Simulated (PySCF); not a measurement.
# The cost of calculations on C6H11OP

C6H11OP (SMILES C=CP(C)(=O)C1CC1) has 19 atoms, and is taken here as neutral and with spin multiplicity 1. An NMR calculation at the PBE0/pcSseg-1 level (198 basis functions) finished in 34 s in PySCF, on 1 thread of an Arm Neoverse V1. Every run below took under a minute.

Neighbour distances: P–O 1.47 Å, C–P 1.82 to 1.84 Å, C–C 1.32 to 1.50 Å, C–H 1.08 to 1.09 Å. NMR calculations, run with PySCF 2.14.0 (with in-house routines). Settings: pcSseg-1 (198 functions); density fitting. Each one ran with 1 thread of an Arm Neoverse V1.
- BP86 (continuum solvent, chloroform): 27 s; mean C shielding 128.7 ppm, mean H shielding 29.16 ppm, HOMO–LUMO gap 4.97 eV
- PBE0 (also field gradients): 34 s; mean C shielding 133.4 ppm, mean H shielding 29.26 ppm, HOMO–LUMO gap 7.17 eV

No cost ratio is given, since the runs differ in settings.

Times are wall-clock times, each measured once on a shared host, where other jobs can slow it. Results belong to these settings; their convergence is not shown here.
